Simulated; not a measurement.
# How long does B3LYP take for WH4OCl2?

WH4OCl2 has 8 atoms, and is taken here as neutral and with spin multiplicity 1. A geometry optimisation at the B3LYP-D4/def2-SVP level (102 basis functions) took 2.1 min, on 2 threads of an Intel Xeon Platinum 8175M (Skylake). Every run below took under five minutes.

Neighbour distances at the start include: W–Cl 2.26 Å, W–O 1.82 Å, W–H 1.68 to 1.69 Å, Cl–H 1.34 Å. No bond of normal length joins WH3OCl and HCl, which come within 1.88 Å. Geometry optimisation, computed with an electronic-structure code. Settings: def2-SVP (102 functions); core potential. B3LYP-D4 took 2.1 min on 2 threads of an Intel Xeon Platinum 8175M (Skylake). Result: energy −1064.85327 hartree, dipole 6.01 D.

Neighbour distances at the start include: W–Cl 2.27 Å, W–O 1.85 Å, W–H 1.70 Å, Cl–H 1.35 Å. No bond of normal length joins WH3OCl and HCl, which come within 2.26 Å. Geometry optimisation, run with an electronic-structure code. Settings: def2-SVP (102 functions); core potential. BLYP-D4 took 76 s on 2 threads of an Arm Neoverse V2. Result: energy −1064.81992 hartree, dipole 1.67 D.

The B3LYP-D4 run was launched with `dft run input.yaml --threads 2 --pin off --max-ram 3072MiB --backend cpu --events-out ev --progress --plain --runs-dir out`.

Each time is the wall time of a single run on a shared host, where other jobs can slow it. The times of the program are those of a development build of December 2026. Unless noted, its times include a search for a lower state from other starts. Results belong to these settings; their convergence is not shown here.
